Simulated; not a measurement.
# MoRu at 2 levels of theory: results, times and hardware

The system is a crystal of composition MoRu. A run at the r²SCAN level (4 atoms, 8×8×12 k mesh) took 26 s, on 1 thread of an Intel Xeon at 2.7 GHz. Every run below took under five minutes.

Cell: 4 atoms, space group Cmmm, edges of 4.556, 4.556 and 2.873 Å, angles of 90°, 90° and 95.5°, 14.84 Å³ per atom. Single points with forces and stress, run with an electronic-structure code. Settings: an 8×8×12 k mesh; no spin polarisation. Hardware for each run: 1 thread of an Intel Xeon at 2.7 GHz.

| Method | Basis | Gap (eV) | Pressure (GPa) | Largest force (eV/Å) | Wall time | Notes |
| --- | --- | --- | --- | --- | --- | --- |
| PBE | PAW, 420 eV | none | 0.0 | 0.006 | 64 s | also bands on a path, DOS, Bader charges, populations and fields on a grid |
| r²SCAN | PAW, 500 eV | none | −4.5 | 0.098 | 26 s |  |

No ratio is drawn from the two times, since the runs differ in settings.

The r²SCAN run was launched with `dft run input.yaml --threads 1 --pin off --max-ram 2560MiB --backend cpu --events-out ev --progress --plain --runs-dir out`.

Times are wall-clock times, each measured once on a host shared with other jobs, which makes it rough. The program was a development build of December 2026, and later builds may differ in speed. The results hold for the settings shown, and need not be converged.
